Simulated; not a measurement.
# Timings for C2H10AlBSi: PBE, CCSD(T) and more

C2H10AlBSi (SMILES C[BH][AlH][SiH2]C) has 15 atoms, and is taken here as neutral and with spin multiplicity 1. A run at the CCSD(T)/def2-TZVPP level (317 basis functions) finished in 22 min, on 4 threads of an Arm Neoverse V1.

Neighbour distances include: Al–Si 2.47 Å, Si–C 1.89 Å, Al–B 2.12 Å, B–C 1.56 Å. Single points, run with an electronic-structure code. Each run used 4 threads of an Arm Neoverse V1.

| Method | Basis | Energy (hartree) | Correlation energy (hartree) | HOMO–LUMO gap (eV) | Dipole (D) | Wall time | Notes |
| --- | --- | --- | --- | --- | --- | --- | --- |
| PBE-D4 | def2-TZVPP (317 functions) | −638.56792 | – | 2.88 | 1.69 | 4.2 s | also forces |
| r²SCAN-D4 | def2-TZVPP (317 functions) | −638.89160 | – | 3.38 | 1.69 | 7.0 s | also forces |
| PBE0-D4 | def2-TZVPP (317 functions) | −638.64790 | – | 4.85 | – | 5.5 s |  |
| ωB97M-V | def2-TZVPP (317 functions) | −638.89523 | – | 8.48 | 1.68 | 20 s | also forces |
| ωB97X-V | def2-TZVPP (317 functions) | −638.90445 | – | 8.99 | – | 13 s |  |
| B2PLYP | def2-TZVPP (317 functions) | −638.66438 | – | – | – | 9.0 s | 13 frozen orbitals |
| MP2 | def2-QZVPP (611 functions) | −637.83757 | −0.70089 | – | – | 45 s | 13 frozen orbitals |
| CCSD(T) | def2-TZVPP (317 functions) | −637.87748 | −0.76159 | – | – | 22 min | 13 frozen orbitals |

At the same numerical settings on the same kind of machine, r²SCAN-D4/def2-TZVPP took about 1.7 times as long as PBE-D4/def2-TZVPP, and ωB97M-V/def2-TZVPP about 4.7 times. No ratio to PBE-D4/def2-TZVPP is drawn for the other higher levels, since the runs differ in settings.

The CCSD(T)/def2-TZVPP run was launched with `dft run in.yaml --threads 4 --pin off --events-out ev --progress --plain --max-ram 10444MiB`.

Each time is the wall time of a single run on a shared host, where other jobs can slow it. The times of the program are those of a development build of December 2026. Unless noted, its times include a search for a lower state from other starts. Results belong to these settings; their convergence is not shown here.
